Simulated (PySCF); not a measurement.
# C7H7F3Ge: results and run times by method

C7H7F3Ge (SMILES FC(F)(F)C=CC#CC=[CH][GeH3]) has 18 atoms, and is taken here as neutral and with spin multiplicity 1. An NMR calculation at the CAM-B3LYP/6-31G* level (186 basis functions) finished in 54 s in PySCF, on 1 thread of an Arm Neoverse V1. Every run below took under a minute.

Neighbour distances include: Ge–C 1.94 Å, C–F 1.34 to 1.35 Å, C–C 1.21 to 1.49 Å, Ge–H 1.49 Å. NMR calculations, computed with PySCF 2.14.0 (with in-house routines). Settings: 6-31G* (186 functions); density fitting. Each run used 1 thread of an Arm Neoverse V1.
- CAM-B3LYP: 54 s; mean C shielding 78.8 ppm, mean H shielding 27.16 ppm, HOMO–LUMO gap 7.01 eV
- WP04: 36 s; mean C shielding 73.0 ppm, mean H shielding 27.68 ppm, HOMO–LUMO gap 3.88 eV

Each time is the wall time of a single run on a shared host, where other jobs can slow it. Results belong to these settings; their convergence is not shown here.
